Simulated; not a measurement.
# How long does r²SCAN take for C4H6ClFGe?

C4H6ClFGe (SMILES C=C=C[CH](Cl)[GeH2][F]) has 13 atoms, and is taken here as neutral and with spin multiplicity 1. A run at the r²SCAN-D4/def2-SVP level (150 basis functions) needed 2.1 s, on 4 threads of an Arm Neoverse V1. Every run below took under ten seconds.

Neighbour distances include: Ge–F 1.76 Å, Ge–C 1.99 Å, C–Cl 1.81 Å, C–C 1.29 to 1.49 Å. Single points, run with an electronic-structure code. Each one ran with 4 threads of an Arm Neoverse V1.

| Method | Basis | Energy (hartree) | Wall time | Notes |
| --- | --- | --- | --- | --- |
| r²SCAN-D4 | def2-SVP (150 functions) | −2792.27578 | 2.1 s | no search from other starts |
| HF | STO-3G (58 functions) | −2757.40590 | 0.26 s |  |

No cost ratio is given, since the runs differ in settings.

The r²SCAN-D4/def2-SVP run was launched with `dft run input.yaml --threads 4 --pin off --max-ram 7830MiB --events-out events.jsonl --progress --plain --runs-dir runs`.

Each time is the wall time of a single run on a host shared with other jobs, which makes it rough. The program was a development build of December 2026, and later builds may differ in speed. Unless noted, its times include a search for a lower state from other starts. Results belong to these settings; their convergence is not shown here.
